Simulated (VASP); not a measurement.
# Pt: results and run times by method

The system is a crystal of composition Pt. A relaxation of cell and atoms at the r²SCAN level (3 atoms, 6×6×6 k mesh) took 4.5 min in VASP, with 1 MPI rank on an Intel Xeon 6975P-C (Granite Rapids).

Starting cell: 3 atoms, space group P6/mmm, edges of 4.700, 4.700 and 2.881 Å, angles of 90°, 90° and 120°, 18.37 Å³ per atom. Relaxations of cell and atoms, run with VASP 6.6.1. Settings: a 6×6×6 k mesh; no spin polarisation.

| Method | Basis | Relaxed volume (Å³/atom) | Gap (eV) | Wall time | Hardware |
| --- | --- | --- | --- | --- | --- |
| PBE | PAW (Pt), 600 eV | 16.00 | none | 3.2 min | 1 MPI rank, Intel Xeon 6975P-C (Granite Rapids) |
| PBEsol | PAW (Pt), 500 eV | 15.36 | none | 2.7 min | 1 MPI rank, Intel Xeon Platinum 8481C (Sapphire Rapids) |
| r²SCAN | PAW (Pt), 600 eV | 15.70 | none | 4.5 min | 1 MPI rank, Intel Xeon 6975P-C (Granite Rapids) |

No ratio to PBE is drawn for r²SCAN, because of possibly different numbers of steps. The cell relaxes to 15.70 Å³ per atom with r²SCAN, against 16.00 with PBE. The time of r²SCAN includes a first step with PBE, which took 10 s.

Each step of the r²SCAN run was launched with `mpirun -np 1 vasp_std > vasp.out`.

Each time is the wall time of a single run on a shared host, where other jobs can slow it. The results hold for the settings shown, and need not be converged.
